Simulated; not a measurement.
K2AuAgBr6 at 2 levels of theory: results, times and hardware

The system is a crystal of composition K2AuAgBr6. A run at the r²SCAN level (10 atoms, 4×4×4 k mesh) took 52 s, on 2 threads of an Intel Xeon Platinum 8488C (Sapphire Rapids). Every run below took under a minute.

Cell: 10 atoms, space group Fm-3m, edges of 7.661 Å, angles of 60°, 31.79 Å³ per atom. Single points with forces, stress, Bader charges and fields on a grid, run with an electronic-structure code. Settings: plane waves to 500 eV with PAW; a 4×4×4 k mesh; no spin polarisation. Each run used 2 threads of an Intel Xeon Platinum 8488C (Sapphire Rapids).

Method  Gap (eV)  Pressure (GPa)  Largest force (eV/Å)  Wall time
PBE     none      −0.2            0.009                 46 s
r²SCAN  none      −1.2            0.045                 52 s

No ratio is drawn from the two times, since the runs differ in settings.

The r²SCAN run was launched with:
    dft run input.yaml --threads 2 --pin off --max-ram 4096MiB --backend cpu --events-out ev --progress --plain --runs-dir out

Times are wall-clock times, each measured once on a host shared with other jobs, which makes it rough. The times of the program are those of a development build of December 2026. The results hold for the settings shown, and need not be converged.
